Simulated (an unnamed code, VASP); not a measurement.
# YWSb3: PBEsol and r²SCAN

The system is a crystal of composition YWSb3. A relaxation of cell and atoms at the r²SCAN+rVV10 level (5 atoms, 8×8×8 k mesh) finished in 6.0 min in the unnamed code, on 2 threads of an Arm Neoverse V2.

Starting cell: 5 atoms, space group Imm2, edges of 8.259 Å, angles of 155.7°, 149.6° and 39.3°, 23.42 Å³ per atom. Relaxation of cell and atoms, run with the unnamed code. Settings: plane waves to 500 eV with PAW; an 8×8×8 k mesh; no spin polarisation. r²SCAN+rVV10 took 6.0 min on 2 threads of an Arm Neoverse V2. Result: relaxed volume 23.97 Å³/atom, no gap.

The cell is the same as at the start above. Single point with forces, stress and fields on a grid, computed with VASP 6.6.1. Settings: plane waves to 500 eV with PAW (Sb, W_sv, Y_sv); a 6×6×6 k mesh; no spin polarisation; PBEsol. Result: no gap, pressure 0.2 GPa, largest force 0.032 eV/Å.

The r²SCAN+rVV10 run was launched with `dft run input.yaml --threads 2 --pin off --max-ram 2211MiB --backend cpu --events-out ev --progress --plain --runs-dir out`.

Times are wall-clock times, each measured once on a host shared with other jobs, which makes it rough. The times of the unnamed code are those of a development build of December 2026. Results belong to these settings; their convergence is not shown here.
